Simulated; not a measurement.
# Timings for CH8AlNSSi: B97M-V, B2GP-PLYP and more

CH8AlNSSi (SMILES C[S][Al]([NH2])[SiH3]) has 13 atoms, and is taken here as neutral and with spin multiplicity 3, which need not be its ground state. A run at the B2GP-PLYP/x2c-TZVPPall level (300 basis functions) needed 3.5 min, on 4 threads of an Arm Neoverse N1. Every run below took under five minutes.

Neighbour distances include: Al–S 2.18 Å, Al–Si 2.45 Å, C–S 1.82 Å, Al–N 1.77 Å. Single points, run with an electronic-structure code. Hardware for each run: 4 threads of an Arm Neoverse N1.
- B97M-V (cc-pVDZ, 122 functions; unrestricted): 65 s; energy −1027.44973 hartree
- B3LYP (def2-mTZVPP, 159 functions; restricted open-shell; also forces): 62 s; energy −1027.80502 hartree, dipole 2.39 D
- B2GP-PLYP (x2c-TZVPPall, 300 functions; 17 frozen orbitals; unrestricted): 3.5 min; energy −1029.32472 hartree

No ratio to B97M-V/cc-pVDZ is drawn for B3LYP/def2-mTZVPP or B2GP-PLYP/x2c-TZVPPall, since the runs differ in settings.

The B2GP-PLYP/x2c-TZVPPall run was launched with `dft run in.yaml --threads 4 --pin off --events-out ev --progress --plain --max-ram 10444MiB`.

Times are wall-clock times, each measured once on a shared host, where other jobs can slow it. The program was a development build of December 2026, and later builds may differ in speed. Unless noted, its times include a search for a lower state from other starts. Results belong to these settings; their convergence is not shown here.
